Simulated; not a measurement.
Timings for CH8AlFSi: PBE, CCSD(T) and more

CH8AlFSi has 12 atoms, and is taken here as neutral and with spin multiplicity 1. A run at the CCSD(T)/def2-TZVPP level (258 basis functions) needed 1.7 min, on 4 threads of an Arm Neoverse V1.

Neighbour distances include: Al–F 1.67 Å, Al–C 1.94 Å, Si–H 1.48 to 1.51 Å, Al–H 1.58 Å. No bond of normal length joins CH4AlF and SiH4, which come within 2.06 Å. Single points, computed with an electronic-structure code. Each one ran with 4 threads of an Arm Neoverse V1.

Method     Basis                       Energy (hartree)  Correlation energy (hartree)  HOMO–LUMO gap (eV)  Wall time  Notes
LDA        def2-TZVPP (258 functions)  −671.52367        –                             –                   1.1 s
PBE-D4     def2-TZVPP (258 functions)  −674.36916        –                             –                   1.7 s
B97M-V     def2-TZVPP (258 functions)  −674.65918        –                             –                   8.5 s
r²SCAN-D4  def2-TZVPP (258 functions)  −674.70005        –                             –                   3.8 s
HF         STO-3G (36 functions)       −664.73980        –                             –                   0.10 s
B3LYP-D4   def2-TZVPP (258 functions)  −674.89369        –                             –                   2.5 s
PBE0-D4    def2-TZVPP (258 functions)  −674.43541        –                             7.39                2.7 s
ωB97M-V    def2-TZVPP (258 functions)  −674.71499        –                             –                   8.0 s
B2PLYP     def2-TZVPP (258 functions)  −674.48786        –                             –                   4.6 s      12 frozen orbitals
MP2        def2-QZVPP (494 functions)  −673.70028        −0.71625                      –                   18 s       12 frozen orbitals
RPA@PBE    def2-TZVPP (258 functions)  −674.06927        −1.16551                      –                   4.5 s      12 frozen orbitals
CCSD(T)    def2-TZVPP (258 functions)  −673.69859        −0.73837                      –                   1.7 min    12 frozen orbitals

At the same numerical settings on the same kind of machine, B2PLYP/def2-TZVPP took about 2.7 times as long as PBE-D4/def2-TZVPP, RPA@PBE/def2-TZVPP about 2.7 times and CCSD(T)/def2-TZVPP about 61 times. No ratio to PBE-D4/def2-TZVPP is drawn for MP2/def2-QZVPP, since the runs differ in settings.

The CCSD(T)/def2-TZVPP run was launched with:
    dft run in.yaml --threads 4 --pin off --events-out ev --progress --plain --max-ram 9574MiB

Each time is the wall time of a single run on a host shared with other jobs, which makes it rough. The times of the program are those of a development build of December 2026. Unless noted, its times include a search for a lower state from other starts. Results belong to these settings; their convergence is not shown here.
